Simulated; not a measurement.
What PBE and CCSD(T) cost for C4H10B4

C4H10B4 has 18 atoms, and is taken here as neutral and with spin multiplicity 1. A run at the CCSD(T)/def2-SVP level (162 basis functions) finished in 33 s, on 4 threads of an AMD EPYC 7B13 (Zen 3), building on an earlier run. Every run below took under a minute.

Neighbour distances include: C–C 1.35 to 1.43 Å, B–C 1.53 to 1.74 Å, B–B 1.74 to 1.81 Å, C–H 1.10 to 1.11 Å. Single points, run with an electronic-structure code. Settings: no search from other starts. Hardware for each run: 4 threads of an AMD EPYC 7B13 (Zen 3).

Method     Basis                      Energy (hartree)  Correlation energy (hartree)  HOMO–LUMO gap (eV)  Dipole (D)  Wall time  Notes
PBE-D4     def2-TZVP (308 functions)  −257.55075        –                             4.29                1.11        4.0 s      started from an earlier run; also forces
r²SCAN-D4  def2-TZVP (308 functions)  −257.75946        –                             4.63                –           5.5 s      started from an earlier run
HF         STO-3G (50 functions)      −252.83837        –                             14.07               –           0.25 s
B3LYP-D4   def2-TZVP (308 functions)  −257.95641        –                             5.80                –           5.0 s      started from an earlier run
LC-ωPBE    def2-TZVP (308 functions)  −257.72371        –                             10.86               –           4.2 s      started from an earlier run
PBE0-D4    def2-TZVP (308 functions)  −257.59901        –                             6.19                –           5.5 s      started from an earlier run
B2PLYP     def2-TZVP (308 functions)  −257.64480        –                             –                   –           9.0 s      8 frozen orbitals; started from an earlier run
MP2        def2-TZVP (308 functions)  −257.14824        −1.08908                      –                   –           7.5 s      8 frozen orbitals; started from an earlier run
CCSD(T)    def2-SVP (162 functions)   −256.83310        −1.03987                      –                   –           33 s       8 frozen orbitals; started from an earlier run

No ratio to PBE-D4/def2-TZVP is drawn for the higher levels, since the runs differ in settings.

The CCSD(T)/def2-SVP run was launched with:
    dft run in.yaml --threads 4 --pin off --events-out ev --progress --plain --max-ram 4787MiB

Each time is the wall time of a single run on a host shared with other jobs, which makes it rough. The times of the program are those of a development build of December 2026. The results hold for the settings shown, and need not be converged.
